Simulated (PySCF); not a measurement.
# C5H12O2P at 3 levels of theory: results, times and hardware

C5H12O2P (SMILES CCC(C)P(C)(=O)[O-]) has 20 atoms, and is taken here with a charge of −1 and with spin multiplicity 1. A run at the M06-2X/ma-def2-SVP level (208 basis functions) finished in 41 s in PySCF, on 1 thread of an Arm Neoverse V1. Every run below took under a minute.

Neighbour distances: P–O 1.49 Å, C–P 1.87 to 1.89 Å, C–C 1.52 Å, C–H 1.09 to 1.10 Å. Single points, run with PySCF 2.14.0 (with in-house routines). Settings: density fitting. Each run used 1 thread of an Arm Neoverse V1.

| Method | Basis | Energy (hartree) | HOMO–LUMO gap (eV) | Wall time |
| --- | --- | --- | --- | --- |
| BLYP-D3(BJ) | pcseg-1 (176 functions) | −689.47565 | 4.40 | 47 s |
| B97-2 | pcseg-1 (176 functions) | −689.47542 | 6.59 | 9.1 s |
| M06-2X | ma-def2-SVP (208 functions) | −689.13190 | 6.89 | 41 s |

No ratio to BLYP-D3(BJ)/pcseg-1 is drawn for B97-2/pcseg-1 or M06-2X/ma-def2-SVP, since the runs differ in settings.

Times are wall-clock times, each measured once on a host shared with other jobs, which makes it rough. The results hold for the settings shown, and need not be converged.
